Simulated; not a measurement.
# What PBE0 and CCSD(T) cost for C2H5AlF

C2H5AlF (SMILES [CH2+][CH2][AlH][F]) has 9 atoms, and is taken here with a charge of +1 and with spin multiplicity 1. A run at the CCSD(T)/def2-TZVP level (160 basis functions) took 37 s, on 2 threads of an Intel Xeon at 2.5 GHz (Skylake/Cascade Lake).

Neighbour distances include: Al–F 1.64 Å, Al–C 2.21 Å, C–C 1.36 Å, Al–H 1.55 Å. Single points, computed with an electronic-structure code. Hardware for each run: 2 threads of an Intel Xeon at 2.5 GHz (Skylake/Cascade Lake).
- PBE0 (def2-TZVPD, 202 functions; also forces): 10 s; energy −421.02724 hartree, HOMO–LUMO gap 6.79 eV
- CCSD(T) (def2-TZVP, 160 functions; 8 frozen orbitals): 37 s; energy −420.56850 hartree, correlation energy −0.68768 hartree

No ratio is drawn from the two times, since the runs differ in settings.

The CCSD(T)/def2-TZVP run was launched with `dft run input.yaml --threads 2 --pin off --max-ram 4350MiB --events-out events.jsonl --progress --plain --runs-dir runs`.

Each time is the wall time of a single run on a host shared with other jobs, which makes it rough. The times of the program are those of a development build of December 2026. Unless noted, its times include a search for a lower state from other starts. The results hold for the settings shown, and need not be converged.
